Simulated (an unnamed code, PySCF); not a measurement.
# C4H7Cl at 6 levels of theory: results, times and hardware

C4H7Cl (SMILES ClCC1CC1) has 12 atoms, and is taken here as neutral and with spin multiplicity 1. An NMR calculation at the B3LYP/pcSseg-2 level (285 basis functions) finished in 32 s in PySCF, on 1 thread of an Arm Neoverse V1.

Neighbour distances: C–Cl 1.80 Å, C–C 1.50 Å, C–H 1.09 to 1.10 Å. NMR calculations, run with PySCF 2.14.0 (with in-house routines). Settings: pcSseg-2 (285 functions); density fitting. Each one ran with 1 thread of an Arm Neoverse V1.
- B97-D: 48 s; mean C shielding 154.9 ppm, mean H shielding 29.96 ppm, HOMO–LUMO gap 6.54 eV
- PBE: 46 s; mean C shielding 155.1 ppm, mean H shielding 29.75 ppm, HOMO–LUMO gap 6.44 eV
- B3LYP: 32 s; mean C shielding 155.8 ppm, mean H shielding 30.01 ppm, HOMO–LUMO gap 8.13 eV
- PBE0: 32 s; mean C shielding 161.5 ppm, mean H shielding 29.88 ppm, HOMO–LUMO gap 8.67 eV
- mPW1PW91: 32 s; mean C shielding 160.8 ppm, mean H shielding 29.93 ppm, HOMO–LUMO gap 8.67 eV

At the same numerical settings on the same kind of machine, PBE0 took about 0.70 times as long as PBE. A ratio under one can come from fewer iterations or a quieter host.

Another geometry was used too. Neighbour distances: C–Cl 1.79 Å, C–C 1.50 Å, C–H 1.08 to 1.09 Å. Single point, run with the unnamed code. Settings: def2-SVP (109 functions); no search from other starts. r²SCAN-D4 result: energy −616.42251 hartree.

The r²SCAN-D4/def2-SVP run was launched with `dft run input.yaml --threads 2 --pin off --max-ram 4350MiB --events-out events.jsonl --progress --plain --runs-dir runs`.

Each time is the wall time of a single run on a shared host, where other jobs can slow it. Results belong to these settings; their convergence is not shown here.
